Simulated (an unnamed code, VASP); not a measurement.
# The cost of calculations on Mn2Au

The system is a crystal of composition Mn2Au. A run at the r²SCAN+U level (3 atoms, 11×11×11 k mesh) finished in 12 min in VASP, with 1 MPI rank on an AMD EPYC 9R14 (Zen 4).

Starting cell: 3 atoms, space group I4/mmm, edges of 4.875 Å, angles of 140.1°, 140.1° and 57.7°, 15.76 Å³ per atom. Relaxation of cell and atoms, computed with the unnamed code. Further output: populations. Settings: plane waves to 420 eV with PAW; an 8×8×8 k mesh; spin-polarised; PBE. Result: relaxed volume 15.14 Å³/atom, no gap.

Another cell: 3 atoms, space group I4/mmm, edges of 3.143, 3.143 and 5.955 Å, angles of 74.7°, 74.7° and 90°, 18.20 Å³ per atom. Single point with forces and stress, run with VASP 6.6.1. Settings: plane waves to 550 eV with PAW (Au, Mn_pv); an 11×11×11 k mesh; no spin polarisation. r²SCAN+U (U = 2.89 eV on Mn) took 12 min with 1 MPI rank on an AMD EPYC 9R14 (Zen 4). Result: no gap, pressure −32.2 GPa, largest force 1.271 eV/Å.

The forces show that the atoms are well away from equilibrium. The time of r²SCAN+U includes a first step with PBE, which took 2.6 min.

Each step of the r²SCAN+U run was launched with `mpirun -np 1 vasp_std > vasp.out`.

Each time is the wall time of a single run on a shared host, where other jobs can slow it. Results belong to these settings; their convergence is not shown here.
